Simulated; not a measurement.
# How long does r²SCAN take for C2H4FO?

C2H4FO (SMILES C1=C[OH+]1.F) has 8 atoms, and is taken here with a charge of +1 and with spin multiplicity 1. A run at the r²SCAN-D4/def2-SVP level (76 basis functions) finished in 1.4 s, on 1 thread of an Arm Neoverse V2. Every run below took under ten seconds.

Neighbour distances include: C–O 1.48 Å, C–C 1.27 Å, F–H 0.94 Å, O–H 1.01 Å. No bond of normal length joins C2H3O and HF, which come within 1.68 Å. Single points, computed with an electronic-structure code. Each run used 1 thread of an Arm Neoverse V2.
- r²SCAN-D4 (def2-SVP, 76 functions; no search from other starts): 1.4 s; energy −252.91932 hartree
- HF (STO-3G, 24 functions): 0.10 s; energy −248.60817 hartree

No cost ratio is given, since the runs differ in settings.

The r²SCAN-D4/def2-SVP run was launched with `dft run input.yaml --threads 1 --pin off --max-ram 2610MiB --events-out events.jsonl --progress --plain --runs-dir runs`.

Times are wall-clock times, each measured once on a host shared with other jobs, which makes it rough. The program was a development build of December 2026, and later builds may differ in speed. Unless noted, its times include a search for a lower state from other starts. The results hold for the settings shown, and need not be converged.
